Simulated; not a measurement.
# How long does r²SCANh take for MgGa11O18?

The system is a supercell of composition MgGa11O18. A run at the r²SCANh level (30 atoms, 1×1×1 shifted k mesh) needed 32 s, on one NVIDIA H100 GPU and 2 threads of an AMD EPYC 7R13 (Zen 3).

Cell: 30 atoms, edges of 9.250, 5.877 and 6.416 Å, angles of 103.3°, 103.9° and 90°, 10.96 Å³ per atom. Single points with forces, run with an electronic-structure code. Settings: a 1×1×1 shifted k mesh; spin-polarised; total moment held. Hardware for each run: one NVIDIA H100 GPU and 2 threads of an AMD EPYC 7R13 (Zen 3).

| Method | Basis | Gap (eV) | Largest force (eV/Å) | Net moment (μB) | Wall time |
| --- | --- | --- | --- | --- | --- |
| PBE | PAW (an earlier set), 420 eV | 0.22 | 1.041 | 1.00 | 7.1 s |
| r²SCANh | PAW (an earlier set), 500 eV | 0.71 | 1.273 | 1.00 | 32 s |

No cost ratio is given, since the runs differ in settings. At one k point in this cell, the results of r²SCANh may be off. The forces show that the atoms are well away from equilibrium.

Times are wall-clock times, each measured once on a shared host, where other jobs can slow it. Other jobs may have used the GPU too. The times of the program are those of a development build of December 2026. With spin, its times can include a search for a lower state. Gaps lie between the cell's highest filled and lowest empty level on the k mesh. The 1×1×1 mesh is coarse, and a denser one would cost more. Results belong to these settings; their convergence is not shown here.
